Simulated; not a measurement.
# How long does CCSD(T) take for C3H4ClNOSi?

C3H4ClNOSi (SMILES [SiH3]c1ncc(Cl)o1) has 11 atoms, and is taken here as neutral and with spin multiplicity 1. A run at the CCSD(T)/def2-SVP level (126 basis functions) needed 29 s, on 2 threads of an Arm Neoverse V2. Every run below took under a minute.

Neighbour distances include: C–Cl 1.70 Å, Si–C 1.88 Å, C–O 1.35 to 1.38 Å, C–N 1.30 to 1.38 Å. Single points, run with an electronic-structure code. Hardware for each run: 2 threads of an Arm Neoverse V2.

| Method | Basis | Energy (hartree) | Correlation energy (hartree) | Wall time | Notes |
| --- | --- | --- | --- | --- | --- |
| MP2 | def2-TZVPP (295 functions) | −994.96435 | −1.20768 | 16 s | 15 frozen orbitals |
| CCSD(T) | def2-SVP (126 functions) | −994.25397 | −1.04392 | 29 s | 15 frozen orbitals |

No ratio is drawn from the two times, since the runs differ in settings.

Another geometry was used too. Neighbour distances include: C–Cl 1.70 Å, Si–C 1.88 Å, C–O 1.35 Å, C–N 1.30 to 1.36 Å. Single point, computed with an electronic-structure code. Settings: def2-SVP (126 functions); no search from other starts. r²SCAN-D4 took 3.3 s on 2 threads of an Arm Neoverse V2. Result: energy −995.75523 hartree, HOMO–LUMO gap 4.71 eV.

The CCSD(T)/def2-SVP run was launched with `dft run input.yaml --threads 2 --pin off --max-ram 5220MiB --events-out events.jsonl --progress --plain --runs-dir runs`.

Each time is the wall time of a single run on a shared host, where other jobs can slow it. The program was a development build of December 2026, and later builds may differ in speed. Unless noted, its times include a search for a lower state from other starts. The results hold for the settings shown, and need not be converged.
